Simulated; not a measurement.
# What HF and r²SCAN cost for CH8AlBOSi

CH8AlBOSi has 13 atoms, and is taken here as neutral and with spin multiplicity 1. A run at the r²SCAN-D4/def2-SVP level (118 basis functions) needed 2.8 s, on 2 threads of an Intel Xeon at 2.7 GHz. Every run below took under ten seconds.

Neighbour distances include: Al–Si 2.43 Å, Al–O 1.69 Å, Si–C 1.91 Å, B–O 1.25 Å. No bond of normal length joins CH6AlBOSi, H and H, which come within 0.81 Å. Single points, run with an electronic-structure code. Hardware for each run: 2 threads of an Intel Xeon at 2.7 GHz.
- r²SCAN-D4 (def2-SVP, 118 functions; no search from other starts): 2.8 s; energy −674.48228 hartree
- HF (STO-3G, 41 functions): 0.31 s; energy −664.87651 hartree

No ratio is drawn from the two times, since the runs differ in settings.

The r²SCAN-D4/def2-SVP run was launched with `dft run input.yaml --threads 2 --pin off --max-ram 4350MiB --events-out events.jsonl --progress --plain --runs-dir runs`.

Times are wall-clock times, each measured once on a shared host, where other jobs can slow it. The program was a development build of December 2026, and later builds may differ in speed. Unless noted, its times include a search for a lower state from other starts. The results hold for the settings shown, and need not be converged.
